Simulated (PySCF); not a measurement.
# C2H8N2OSi: results and run times by method

C2H8N2OSi (SMILES CN[SiH2]C(N)=O) has 14 atoms, and is taken here as neutral and with spin multiplicity 1. An NMR calculation at the B3LYP/pcSseg-1 level (149 basis functions) finished in 14 s in PySCF, on 1 thread of an Arm Neoverse V1. Every run below took under a minute.

Neighbour distances include: Si–N 1.74 Å, Si–C 1.93 Å, C–O 1.22 Å, C–N 1.36 to 1.45 Å. NMR calculations, computed with PySCF 2.14.0 (with in-house routines). Settings: pcSseg-1 (149 functions); density fitting. Each one ran with 1 thread of an Arm Neoverse V1.
- OPBE: 22 s; mean C shielding 87.0 ppm, mean H shielding 27.66 ppm, HOMO–LUMO gap 4.24 eV
- PBE: 21 s; mean C shielding 77.8 ppm, mean H shielding 27.63 ppm, HOMO–LUMO gap 4.17 eV
- B3LYP: 14 s; mean C shielding 73.6 ppm, mean H shielding 27.90 ppm, HOMO–LUMO gap 6.15 eV
- PBE0: 14 s; mean C shielding 79.4 ppm, mean H shielding 27.75 ppm, HOMO–LUMO gap 6.61 eV
- ωB97X-D: 19 s; mean C shielding 78.3 ppm, mean H shielding 27.90 ppm, HOMO–LUMO gap 10.32 eV

At the same numerical settings on the same kind of machine, PBE0 took about 0.67 times as long as PBE. A ratio under one can come from fewer iterations or a quieter host.

Times are wall-clock times, each measured once on a shared host, where other jobs can slow it. The results hold for the settings shown, and need not be converged.
